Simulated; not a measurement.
# What PBE and r²SCAN cost for Au3Sn

The system is a crystal of composition Au3Sn. A relaxation of cell and atoms at the r²SCAN level (4 atoms, 12×12×12 k mesh) finished in 1.8 min, on 1 thread of an Intel Xeon Platinum 8259CL (Cascade Lake). Every run below took under five minutes.

Starting cell: 4 atoms, space group Pm-3m, edges of 4.232 Å, angles of 90°, 18.95 Å³ per atom. Relaxations of cell and atoms, run with an electronic-structure code. Settings: no spin polarisation.
- PBE (plane waves to 420 eV with PAW; 4×4×4 mesh): 11 s on 1 thread of an Arm Neoverse V1; relaxed volume 19.71 Å³/atom, no gap
- r²SCAN (plane waves to 500 eV with PAW; 12×12×12 mesh): 1.8 min on 1 thread of an Intel Xeon Platinum 8259CL (Cascade Lake); relaxed volume 19.04 Å³/atom, no gap

No cost ratio is given, since the runs differ in hardware and settings.

The r²SCAN run was launched with `dft run input.yaml --threads 1 --pin off --max-ram 2560MiB --backend cpu --events-out ev --progress --plain --runs-dir out`.

Each time is the wall time of a single run on a host shared with other jobs, which makes it rough. The program was a development build of December 2026, and later builds may differ in speed. The results hold for the settings shown, and need not be converged.
